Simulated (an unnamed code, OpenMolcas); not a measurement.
C3H5I: results and run times by method

C3H5I has 9 atoms, and is taken here with a charge of −1 and with spin multiplicity 2. A run at the RPA@r²SCAN/STO-3G level (47 basis functions) needed 4.2 s in the unnamed code, on 4 threads of an Arm Neoverse V2.

Neighbour distances: C–I 2.14 Å, C–C 1.32 to 1.49 Å, C–H 1.08 to 1.09 Å. Single point, computed with the unnamed code. Settings: STO-3G (47 functions); unrestricted. RPA@r²SCAN (no frozen orbitals) took 4.2 s on 4 threads of an Arm Neoverse V2. Result: energy −6965.83339 hartree, correlation energy −0.34526 hartree.

Another geometry was used too. Neighbour distances: C–I 2.16 Å, C–C 1.32 to 1.49 Å, C–H 1.08 to 1.09 Å. Single point, computed with OpenMolcas 26.06. Settings: def2-SVP (93 functions); unrestricted; core potential; OPBE. Result: energy −415.23226 hartree.

The highest filled level lies above zero in at least one run, where the extra charge is then held only by the finite basis.

The RPA@r²SCAN/STO-3G run was launched with:
    dft run in.yaml --threads 4 --pin off --events-out ev --progress --plain --max-ram 10444MiB

Each time is the wall time of a single run on a host shared with other jobs, which makes it rough. The times of the unnamed code are those of a development build of December 2026. Unless noted, its times include a search for a lower state from other starts. The results hold for the settings shown, and need not be converged.
